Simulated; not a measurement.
# Timings for CH7N2OSc: HF and r²SCAN

CH7N2OSc has 12 atoms, and is taken here as neutral and with spin multiplicity 1. A run at the r²SCAN-D4/def2-SVP level (122 basis functions) finished in 2.2 s, on 2 threads of an Arm Neoverse V2. Every run below took under ten seconds.

Neighbour distances include: Sc–O 1.96 Å, Sc–N 2.01 Å, Sc–C 2.17 Å, C–O 1.27 Å. No bond of normal length joins CH6N2OSc and H, which come within 0.86 Å. Single points, computed with an electronic-structure code. Hardware for each run: 2 threads of an Arm Neoverse V2.

| Method | Basis | Energy (hartree) | HOMO–LUMO gap (eV) | Wall time | Notes |
| --- | --- | --- | --- | --- | --- |
| r²SCAN-D4 | def2-SVP (122 functions) | −987.34913 | 2.50 | 2.2 s | no search from other starts |
| HF | STO-3G (45 functions) | −975.01538 | – | 0.24 s |  |

No ratio is drawn from the two times, since the runs differ in settings.

The r²SCAN-D4/def2-SVP run was launched with `dft run input.yaml --threads 2 --pin off --max-ram 5220MiB --events-out events.jsonl --progress --plain --runs-dir runs`.

Each time is the wall time of a single run on a host shared with other jobs, which makes it rough. The times of the program are those of a development build of December 2026. Unless noted, its times include a search for a lower state from other starts. The results hold for the settings shown, and need not be converged.
